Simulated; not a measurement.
# What PBEsol and r²SCAN cost for Cu2Zn8Ga14O32

The system is a supercell of composition Cu2Zn8Ga14O32. A run at the r²SCAN level (56 atoms, 1×1×1 shifted k mesh) finished in 4.2 s, on one NVIDIA GB200 GPU and 8 threads of an Arm Neoverse V2. Every run below took under a minute.

Cell: 56 atoms, edges of 8.340 Å, angles of 90°, 10.36 Å³ per atom. Single point with forces, populations and analysis of states, computed with an electronic-structure code. Settings: plane waves to 500 eV with PAW; a 1×1×1 shifted k mesh; spin-polarised; symmetry off. r²SCAN took 4.2 s on one NVIDIA GB200 GPU and 8 threads of an Arm Neoverse V2. Result: gap 1.50 eV, largest force 0.149 eV/Å, net moment 4.00 μB.

Starting cell: 56 atoms, edges of 8.340 Å, angles of 90°, 10.36 Å³ per atom. Its atoms' positions may differ from those above. Relaxation of the atoms, run with an electronic-structure code. Further output: populations and fields on a grid. Settings: plane waves to 420 eV with PAW; a 1×1×1 shifted k mesh; no spin polarisation; symmetry off. PBEsol took 27 s on 8 threads of an Intel Xeon 6975P-C (Granite Rapids). Result: gap 0.05 eV.

The r²SCAN run was launched with `dft run in.yaml --threads 8 --pin off --max-ram 118750MiB --runs-dir r --events-out ev --progress --plain --backend cuda --devices 0, --max-vram 170GiB`.

Each time is the wall time of a single run on a shared host, where other jobs can slow it. Other jobs may have used the GPU too. The times of the program are those of a development build of December 2026. With spin, its times can include a search for a lower state. Gaps lie between the cell's highest filled and lowest empty level on the k mesh. The 1×1×1 mesh is coarse, and a denser one would cost more. Results belong to these settings; their convergence is not shown here.
